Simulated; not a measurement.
# How long does HSE06 take for Li63CdO32?

The system is a supercell of composition Li63CdO32 with a charge of −1 per cell. A run at the HSE06 level (96 atoms, 1×1×1 shifted k mesh) took 3.6 min, on 7 threads of an Arm Neoverse V2. Every run below took under five minutes.

Cell: 96 atoms, edges of 9.160 Å, angles of 90°, 8.01 Å³ per atom. Single point with forces, populations and analysis of states, run with an electronic-structure code. Settings: plane waves to 420 eV with PAW; a 1×1×1 shifted k mesh; no spin polarisation; symmetry off. HSE06 took 3.6 min on 7 threads of an Arm Neoverse V2. Result: gap 2.49 eV, largest force 0.117 eV/Å.

Starting cell: 96 atoms, edges of 9.160 Å, angles of 90°, 8.01 Å³ per atom. Its atoms' positions may differ from those above. Relaxation of the atoms, computed with an electronic-structure code. Further output: populations. Settings: plane waves to 420 eV with PAW; a 1×1×1 shifted k mesh; no spin polarisation; symmetry off. PBEsol took 38 s on 7 threads of an Arm Neoverse V2. Result: gap 1.70 eV.

The HSE06 run was launched with `dft run in.yaml --threads 7 --pin off --max-ram 13300MiB --runs-dir r --events-out ev --progress --plain`.

Times are wall-clock times, each measured once on a shared host, where other jobs can slow it. The program was a development build of December 2026, and later builds may differ in speed. Gaps lie between the cell's highest filled and lowest empty level on the k mesh. Results belong to these settings; their convergence is not shown here.
